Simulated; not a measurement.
# Si2H4OIF at 11 levels of theory: results, times and hardware

Si2H4OIF (SMILES O[Si](F)([SiH3])I) has 9 atoms, and is taken here as neutral and with spin multiplicity 1. A run at the CCSD(T)/def2-TZVPP level (252 basis functions) took 6.3 min, on 4 threads of an Arm Neoverse V1. Every run below took under ten minutes.

Neighbour distances include: Si–I 2.45 Å, Si–Si 2.33 Å, Si–F 1.60 Å, Si–O 1.63 Å. Single points, computed with an electronic-structure code. Settings: core potential. Each one ran with 4 threads of an Arm Neoverse V1.

| Method | Basis | Energy (hartree) | Correlation energy (hartree) | HOMO–LUMO gap (eV) | Dipole (D) | Wall time | Notes |
| --- | --- | --- | --- | --- | --- | --- | --- |
| BLYP-D4 | def2-TZVPP (252 functions) | −1054.35991 | – | 5.22 | – | 2.6 s |  |
| revPBE-D4 | def2-TZVPP (252 functions) | −1054.30372 | – | 5.29 | – | 2.8 s |  |
| B97M-V | def2-TZVPP (252 functions) | −1054.20411 | – | 5.73 | – | 14 s |  |
| r²SCAN-D4 | def2-TZVPP (252 functions) | −1054.41750 | – | 5.81 | 1.03 | 7.0 s | also forces |
| HSE06-D4 | def2-TZVPP (252 functions) | −1054.00566 | – | 6.44 | – | 11 s |  |
| PBE0-D4 | def2-TZVPP (252 functions) | −1054.02821 | – | 7.20 | – | 4.7 s |  |
| r²SCAN0-D4 | def2-TZVPP (252 functions) | −1054.36108 | – | 7.54 | – | 12 s |  |
| PBE-QIDH | def2-TZVPP (252 functions) | −1053.67936 | – | – | – | 10 s | 16 frozen orbitals |
| MP2 | def2-QZVPP (456 functions) | −1052.91550 | −1.46074 | – | – | 26 s | 16 frozen orbitals |
| RPA@PBE | def2-TZVPP (252 functions) | −1053.15221 | −1.79601 | – | – | 8.5 s | 16 frozen orbitals |
| CCSD(T) | def2-TZVPP (252 functions) | −1052.68843 | −1.26164 | – | – | 6.3 min | 16 frozen orbitals |

At the same numerical settings on the same kind of machine, PBE-QIDH/def2-TZVPP took about 3.8 times as long as BLYP-D4/def2-TZVPP, RPA@PBE/def2-TZVPP about 3.3 times and CCSD(T)/def2-TZVPP about 150 times. No ratio to BLYP-D4/def2-TZVPP is drawn for r²SCAN-D4/def2-TZVPP or MP2/def2-QZVPP, since the runs differ in settings.

The CCSD(T)/def2-TZVPP run was launched with `dft run in.yaml --threads 4 --pin off --events-out ev --progress --plain --max-ram 10444MiB`.

Times are wall-clock times, each measured once on a host shared with other jobs, which makes it rough. The times of the program are those of a development build of December 2026. Unless noted, its times include a search for a lower state from other starts. The results hold for the settings shown, and need not be converged.
